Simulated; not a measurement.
# What PBE and B2GP-PLYP cost for Al3H7O8

Al3H7O8 has 18 atoms, and is taken here as neutral and with spin multiplicity 3, which need not be its ground state. A run at the B2GP-PLYP/6-31++G** level (252 basis functions) needed 63 s, on 4 threads of an Intel Xeon at 2.8 GHz. Every run below took under five minutes.

Neighbour distances: Al–Al 2.74 to 2.76 Å, Al–O 1.71 to 1.93 Å, O–H 0.97 to 0.99 Å. Single points, computed with an electronic-structure code. Settings: unrestricted. Hardware for each run: 4 threads of an Intel Xeon at 2.8 GHz.

| Method | Basis | Energy (hartree) | Wall time | Notes |
| --- | --- | --- | --- | --- |
| PBE-D4 | def2-TZVP (401 functions) | −1333.01785 | 16 s | no search from other starts; started from an earlier run |
| PBE0-D4 | def2-TZVP (401 functions) | −1333.03617 | 2.5 min | no search from other starts |
| B2GP-PLYP | 6-31++G** (252 functions) | −1332.57072 | 63 s | 23 frozen orbitals; also forces |

No ratio to PBE-D4/def2-TZVP is drawn for PBE0-D4/def2-TZVP or B2GP-PLYP/6-31++G**, since the runs differ in settings.

The B2GP-PLYP/6-31++G** run was launched with `dft run in.yaml --threads 4 --pin off --events-out ev --progress --plain --max-ram 6963MiB`.

Each time is the wall time of a single run on a shared host, where other jobs can slow it. The times of the program are those of a development build of December 2026. Unless noted, its times include a search for a lower state from other starts. The results hold for the settings shown, and need not be converged.
